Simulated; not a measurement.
# How long does PBE-QIDH take for C3H9F2NbO3?

C3H9F2NbO3 has 18 atoms, and is taken here with a charge of +1 and with spin multiplicity 2. A run at the PBE-QIDH/def2-TZVP level (342 basis functions) finished in 54 s, on one NVIDIA H100 GPU and 4 threads of an AMD EPYC 7R13 (Zen 3). Every run below took under five minutes.

Neighbour distances: Nb–F 1.89 to 1.90 Å, Nb–O 1.86 to 1.88 Å, C–O 1.39 to 1.40 Å, C–H 1.09 to 1.10 Å. Single points, run with an electronic-structure code.

| Method | Basis | Energy (hartree) | Wall time | Hardware | Notes |
| --- | --- | --- | --- | --- | --- |
| revPBE | STO-3G (76 functions) | −4255.15155 | 11 s | 4 threads, AMD EPYC 7R13 (Zen 3) | unrestricted; also forces |
| ωB97 | def2-mTZVP (227 functions) | −602.36046 | 2.1 min | 4 threads, AMD EPYC 7R13 (Zen 3) | restricted open-shell; scalar-relativistic; core potential; also forces |
| PBE-QIDH | def2-TZVP (342 functions) | −601.41167 | 54 s | 1 × NVIDIA H100 + 4 threads, AMD EPYC 7R13 (Zen 3) | 8 frozen orbitals; unrestricted; core potential |

No ratio to revPBE/STO-3G is drawn for ωB97/def2-mTZVP or PBE-QIDH/def2-TZVP, since the runs differ in hardware or settings.

The PBE-QIDH/def2-TZVP run was launched with `dft run in.yaml --threads 4 --pin off --events-out ev --progress --plain --max-ram 46080MiB --backend cuda --devices 0, --max-vram 37GiB`.

Each time is the wall time of a single run on a shared host, where other jobs can slow it. Other jobs may have used the GPU too. The program was a development build of December 2026, and later builds may differ in speed. Unless noted, its times include a search for a lower state from other starts. Results belong to these settings; their convergence is not shown here.
